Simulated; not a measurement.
# How long does PBE0 take for GeH3Se3F?

GeH3Se3F (SMILES [F][Ge]([SeH])([SeH])[SeH]) has 8 atoms, and is taken here as neutral and with spin multiplicity 3, which need not be its ground state. A run at the PBE0/def2-SVPD level (208 basis functions) took 67 s, on 2 threads of an Arm Neoverse V1. Every run below took under five minutes.

Neighbour distances: Ge–Se 2.34 Å, Ge–F 1.74 Å, Se–H 1.47 Å. Single point, computed with an electronic-structure code. Settings: def2-SVPD (208 functions); unrestricted. PBE0 took 67 s on 2 threads of an Arm Neoverse V1. Result: energy −9380.88858 hartree.

Another geometry was used too. Neighbour distances: Ge–Se 2.42 to 2.43 Å, Ge–F 1.81 Å, Se–H 1.44 Å. Single point, run with an electronic-structure code. Settings: def2-SVP (157 functions); unrestricted; no search from other starts. r²SCAN-D4 took 11 s on 2 threads of an Arm Neoverse V1. Result: energy −9382.04564 hartree.

The PBE0/def2-SVPD run was launched with `dft run input.yaml --threads 2 --pin off --max-ram 6090MiB --events-out events.jsonl --progress --plain --runs-dir runs`.

Times are wall-clock times, each measured once on a host shared with other jobs, which makes it rough. The program was a development build of December 2026, and later builds may differ in speed. Unless noted, its times include a search for a lower state from other starts. Results belong to these settings; their convergence is not shown here.
